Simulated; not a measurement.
# CH4BS at 6 levels of theory: results, times and hardware

CH4BS has 7 atoms, and is taken here with a charge of +1 and with spin multiplicity 1. A run at the CCSD(T)/def2-TZVPP level (160 basis functions) finished in 7.0 s, on 2 threads of an Arm Neoverse V1. Every run below took under ten seconds.

Neighbour distances: C–S 1.88 Å, B–S 1.66 Å, C–H 1.09 to 1.12 Å, B–H 1.18 Å. Single points, run with an electronic-structure code. Settings: def2-TZVPP (160 functions). Each run used 2 threads of an Arm Neoverse V1.
- PBE-D4: 1.4 s; energy −462.99926 hartree
- r²SCAN-D4: 3.2 s; energy −463.19546 hartree
- B3LYP-D4: 1.9 s; energy −463.29508 hartree
- PBE0-D4: 2.1 s; energy −463.04244 hartree, HOMO–LUMO gap 7.01 eV
- ωB97M-V: 6.0 s; energy −463.20525 hartree
- CCSD(T) (7 frozen orbitals): 7.0 s; energy −462.63362 hartree, correlation energy −0.48925 hartree

At the same numerical settings on the same kind of machine, r²SCAN-D4 took about 2.4 times as long as PBE-D4, ωB97M-V about 4.5 times and CCSD(T) about 5.2 times.

The CCSD(T) run was launched with `dft run in.yaml --threads 2 --pin off --events-out ev --progress --plain --max-ram 4352MiB`.

Times are wall-clock times, each measured once on a shared host, where other jobs can slow it. The program was a development build of December 2026, and later builds may differ in speed. Unless noted, its times include a search for a lower state from other starts. The results hold for the settings shown, and need not be converged.
